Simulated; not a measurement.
# How long does RPA@PBE take for Ni2S?

Ni2S has 3 atoms, and is taken here as neutral and with spin multiplicity 3, which need not be its ground state. A run at the RPA@PBE/def2-TZVP level (127 basis functions) took 4.8 s, on 4 threads of an Arm Neoverse V1, building on an earlier run. Every run below took under five minutes.

Neighbour distances: Ni–Ni 2.51 Å, Ni–S 2.08 to 2.12 Å. Single points, computed with an electronic-structure code. Settings: def2-TZVP (127 functions); unrestricted; no search from other starts; started from an earlier run. Each run used 4 threads of an Arm Neoverse V1.

| Method | Energy (hartree) | Correlation energy (hartree) | Wall time | Notes |
| --- | --- | --- | --- | --- |
| PBE-D4 | −3414.29783 | – | 3.6 s |  |
| B97M-V | −3414.14997 | – | 43 s |  |
| r²SCAN-D4 | −3414.85095 | – | 21 s |  |
| HF | −3411.21233 | – | 14 s |  |
| LC-ωPBE | −3414.35537 | – | 15 s |  |
| r²SCAN0-D4 | −3414.72050 | – | 61 s |  |
| ωB97M-V | −3414.69523 | – | 1.8 min |  |
| RPA@PBE | −3412.97040 | −2.14540 | 4.8 s | 15 frozen orbitals |

No ratio to PBE-D4 is drawn for the higher levels, because of a start from an earlier run. ⟨S²⟩ of the unrestricted determinant reaches 2.99, against 2.00 for a pure spin state.

The RPA@PBE run was launched with `dft run in.yaml --threads 4 --pin off --events-out ev --progress --plain --max-ram 3916MiB`.

Each time is the wall time of a single run on a host shared with other jobs, which makes it rough. The times of the program are those of a development build of December 2026. Results belong to these settings; their convergence is not shown here.
